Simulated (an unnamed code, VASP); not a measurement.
YRu2Si2: results and run times by method

The system is a crystal of composition YRu2Si2.

Starting cell: 5 atoms, space group I4/mmm, edges of 5.633 Å, angles of 136.5°, 136.5° and 63.3°, 16.75 Å³ per atom. Relaxations of cell and atoms, run with the unnamed code. Settings: a 12×12×12 k mesh; no spin polarisation. Each run used 2 threads of an Intel Xeon at 2.5 GHz (Skylake/Cascade Lake).

Method  Basis        Relaxed volume (Å³/atom)  Gap (eV)  Wall time
LDA     PAW, 420 eV  15.93                     none      2.1 min
PBEsol  PAW, 420 eV  16.26                     none      2.5 min
r²SCAN  PAW, 500 eV  16.55                     none      4.0 min

No ratio to LDA is drawn for r²SCAN, since the runs differ in settings.

Another cell: 5 atoms, space group I4/mmm, edges of 4.166, 4.166 and 5.615 Å, angles of 68.2°, 68.2° and 90°, 16.59 Å³ per atom. Single point with forces and stress, run with VASP 6.6.1. Settings: plane waves to 400 eV with PAW (Ru_pv, Si, Y_sv); a 3×3×3 k mesh; no spin polarisation; PBE0. Result: no gap, pressure −5.9 GPa, largest force 1.711 eV/Å.

The forces show that the atoms are well away from equilibrium.

Each step of the PBE0 run was launched with:
    mpirun -np 1 vasp_std > vasp.out

Each time is the wall time of a single run on a shared host, where other jobs can slow it. The times of the unnamed code are those of a development build of December 2026. The 3×3×3 mesh is coarse, and a denser one would cost more. The results hold for the settings shown, and need not be converged.
